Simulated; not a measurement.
The cost of calculations on Li63LaO32

The system is a supercell of composition Li63LaO32 with a charge of −1 per cell. A run at the HSE06 level (96 atoms, 1×1×1 shifted k mesh) needed 24 s, on one NVIDIA GB200 GPU and 8 threads of an Arm Neoverse V2. Every run below took under a minute.

Cell: 96 atoms, edges of 9.160 Å, angles of 90°, 8.01 Å³ per atom. Single point with forces, populations and analysis of states, run with an electronic-structure code. Settings: plane waves to 420 eV with PAW; a 1×1×1 shifted k mesh; spin-polarised; symmetry off. HSE06 took 24 s on one NVIDIA GB200 GPU and 8 threads of an Arm Neoverse V2. Result: gap 1.44 eV, largest force 0.499 eV/Å, net moment 1.00 μB.

Starting cell: 96 atoms, edges of 9.160 Å, angles of 90°, 8.01 Å³ per atom. Its atoms' positions may differ from those above. Relaxation of the atoms, computed with an electronic-structure code. Further output: populations. Settings: plane waves to 420 eV with PAW; a 1×1×1 shifted k mesh; spin-polarised; symmetry off. PBEsol took 24 s on one NVIDIA GB200 GPU and 8 threads of an Arm Neoverse V2. Result: gap 0.58 eV, net moment 1.00 μB.

The HSE06 run was launched with:
    dft run in.yaml --threads 8 --pin off --max-ram 118750MiB --runs-dir r --events-out ev --progress --plain --backend cuda --devices 0, --max-vram 170GiB

Times are wall-clock times, each measured once on a host shared with other jobs, which makes it rough. Other jobs may have used the GPU too. The times of the program are those of a development build of December 2026. With spin, its times can include a search for a lower state. Gaps lie between the cell's highest filled and lowest empty level on the k mesh. Some runs may not have reached the lowest state. Results belong to these settings; their convergence is not shown here.
